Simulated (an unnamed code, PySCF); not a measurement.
# CHBN: results and run times by method

CHBN has 4 atoms, and is taken here as neutral and with spin multiplicity 2. A run at the CCSD(T)/def2-QZVPP level (201 basis functions) needed 23 s in the unnamed code, on 4 threads of an Arm Neoverse V2.

Neighbour distances: C–N 1.17 Å, B–C 1.44 Å, B–H 1.17 Å. Single points, computed with the unnamed code.

| Method | Basis | Energy (hartree) | Correlation energy (hartree) | Wall time | Hardware | Notes |
| --- | --- | --- | --- | --- | --- | --- |
| LDA | cc-pVDZ (47 functions) | −117.09837 | – | 0.54 s | 1 thread, Arm Neoverse V2 | unrestricted |
| PBE | cc-pVDZ (47 functions) | −118.04637 | – | 1.1 s | 1 thread, Arm Neoverse V2 | unrestricted |
| r²SCAN | cc-pVDZ (47 functions) | −118.13233 | – | 2.5 s | 1 thread, Arm Neoverse V2 | unrestricted |
| HF | cc-pVDZ (47 functions) | −117.50566 | – | 0.48 s | 1 thread, Arm Neoverse V2 | unrestricted |
| B3LYP | cc-pVDZ (47 functions) | −118.20610 | – | 1.1 s | 1 thread, Arm Neoverse V2 | unrestricted |
| PBE0 | cc-pVDZ (47 functions) | −118.05172 | – | 1.2 s | 1 thread, Arm Neoverse V2 | unrestricted |
| ωB97M-V | cc-pVDZ (47 functions) | −118.15652 | – | 4.2 s | 1 thread, Arm Neoverse V2 | unrestricted |
| B2PLYP | cc-pVDZ (47 functions) | −118.08239 | – | 1.4 s | 1 thread, Arm Neoverse V2 | 3 frozen orbitals; unrestricted |
| MP2 | cc-pVDZ (47 functions) | −117.83512 | −0.34142 | 0.99 s | 1 thread, Arm Neoverse V2 | 3 frozen orbitals; restricted open-shell; also forces |
| RPA@PBE | cc-pVDZ (47 functions) | −118.01562 | −0.53838 | 1.7 s | 1 thread, Arm Neoverse V2 | 3 frozen orbitals; unrestricted |
| FIC-NEVPT4(SD)(3,5) | STO-3G (16 functions) | −116.15481 | – | 0.45 s | 1 thread, Arm Neoverse V2 | frozen core; restricted open-shell |
| CCSD(T) | cc-pVDZ (47 functions) | −117.86765 | −0.36200 | 2.5 s | 1 thread, Arm Neoverse V2 | 3 frozen orbitals; unrestricted |
| CCSD(T) | def2-TZVPP (107 functions) | −117.97576 | −0.43628 | 4.8 s | 1 × NVIDIA H100 + 2 threads, AMD EPYC 7R13 (Zen 3) | 3 frozen orbitals; unrestricted |
| CCSD(T) | def2-QZVPP (201 functions) | −118.00449 | −0.46034 | 23 s | 4 threads, Arm Neoverse V2 | 3 frozen orbitals; unrestricted |
| BCCD(T) | cc-pVDZ (47 functions) | −117.86826 | −0.36260 | 3.2 s | 1 thread, Arm Neoverse V2 | 3 frozen orbitals; unrestricted |
| CCSDT(Q) | cc-pVDZ (47 functions) | −117.87074 | −0.36508 | 56 s | 1 thread, Arm Neoverse V2 | 3 frozen orbitals; unrestricted |

No ratio to PBE/cc-pVDZ is drawn for the higher levels, because of different hardware or settings or searches for a lower state. ⟨S²⟩ of the unrestricted determinant reaches 0.99, against 0.75 for a pure spin state. CCSDT(Q)/cc-pVDZ lies 3.09 millihartree below CCSD(T)/cc-pVDZ. The T1 diagnostic reaches 0.059, so coupled cluster is less dependable here than usual.

Another geometry was used too. Neighbour distances: C–N 1.16 Å, B–C 1.48 Å, B–H 1.18 Å. Single points, computed with PySCF 2.14.0. Settings: def2-TZVP (99 functions); unrestricted. Each one ran with 1 thread of an Arm Neoverse V2.

| Method | Energy (hartree) | Correlation energy (hartree) | Dipole (D) | Notes |
| --- | --- | --- | --- | --- |
| PBE | −118.08732 | – | 2.48 |  |
| r²SCAN | −118.17300 | – | 2.60 |  |
| B3LYP | −118.25001 | – | 2.62 |  |
| B2PLYP | −118.14663 | – | – | 3 frozen orbitals |
| CCSD(T) | −117.98063 | −0.43238 | – | 3 frozen orbitals |

No ratio to PBE is drawn for the higher levels, since the runs differ in settings. ⟨S²⟩ of the unrestricted determinant reaches 0.91, against 0.75 for a pure spin state.

The CCSD(T)/def2-QZVPP run was launched with `dft run in.yaml --threads 4 --pin off --events-out ev --progress --plain --max-ram 9574MiB`.

Each time is the wall time of a single run on a shared host, where other jobs can slow it. Other jobs may have used the GPU too. The unnamed code was a development build of December 2026, and later builds may differ in speed. Unless noted, its times include a search for a lower state from other starts. The results hold for the settings shown, and need not be converged.
